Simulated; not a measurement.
# CH2FNSe at 11 levels of theory: results, times and hardware

CH2FNSe (SMILES NC(F)=[Se]) has 6 atoms, and is taken here as neutral and with spin multiplicity 1. A run at the CCSD(T)/def2-TZVPP level (169 basis functions) took 71 s, on 2 threads of an Arm Neoverse V1.

Neighbour distances: C–Se 1.78 Å, C–F 1.33 Å, C–N 1.33 Å, N–H 1.00 to 1.01 Å. Single points, run with an electronic-structure code. Each one ran with 2 threads of an Arm Neoverse V1.

| Method | Basis | Energy (hartree) | Correlation energy (hartree) | HOMO–LUMO gap (eV) | Dipole (D) | Wall time | Notes |
| --- | --- | --- | --- | --- | --- | --- | --- |
| BLYP-D4 | def2-TZVPP (169 functions) | −2595.55278 | – | 3.19 | – | 1.8 s |  |
| revPBE-D4 | def2-TZVPP (169 functions) | −2595.29653 | – | 3.27 | – | 1.8 s |  |
| B97M-V | def2-TZVPP (169 functions) | −2595.05316 | – | 3.77 | – | 9.0 s |  |
| r²SCAN-D4 | def2-TZVPP (169 functions) | −2595.43789 | – | 3.63 | 4.48 | 4.6 s | also forces |
| HSE06-D4 | def2-TZVPP (169 functions) | −2595.04956 | – | 4.49 | – | 3.1 s |  |
| PBE0-D4 | def2-TZVPP (169 functions) | −2595.05516 | – | 5.27 | – | 2.7 s |  |
| r²SCANh-D4 | def2-TZVPP (169 functions) | −2595.42220 | – | 4.39 | – | 4.7 s |  |
| PBE-QIDH | def2-TZVPP (169 functions) | −2594.70410 | – | – | – | 5.5 s | 12 frozen orbitals |
| MP2 | def2-QZVPP (320 functions) | −2594.12549 | −1.23136 | – | – | 17 s | 12 frozen orbitals |
| RPA@PBE | def2-TZVPP (169 functions) | −2594.11508 | −1.33292 | – | – | 4.3 s | 12 frozen orbitals |
| CCSD(T) | def2-TZVPP (169 functions) | −2593.76119 | −0.92299 | – | – | 71 s | 12 frozen orbitals |

At the same numerical settings on the same kind of machine, PBE-QIDH/def2-TZVPP took about 3.1 times as long as BLYP-D4/def2-TZVPP, RPA@PBE/def2-TZVPP about 2.4 times and CCSD(T)/def2-TZVPP about 39 times. No ratio to BLYP-D4/def2-TZVPP is drawn for r²SCAN-D4/def2-TZVPP or MP2/def2-QZVPP, since the runs differ in settings.

The CCSD(T)/def2-TZVPP run was launched with `dft run in.yaml --threads 2 --pin off --events-out ev --progress --plain --max-ram 4352MiB`.

Each time is the wall time of a single run on a shared host, where other jobs can slow it. The program was a development build of December 2026, and later builds may differ in speed. Unless noted, its times include a search for a lower state from other starts. The results hold for the settings shown, and need not be converged.
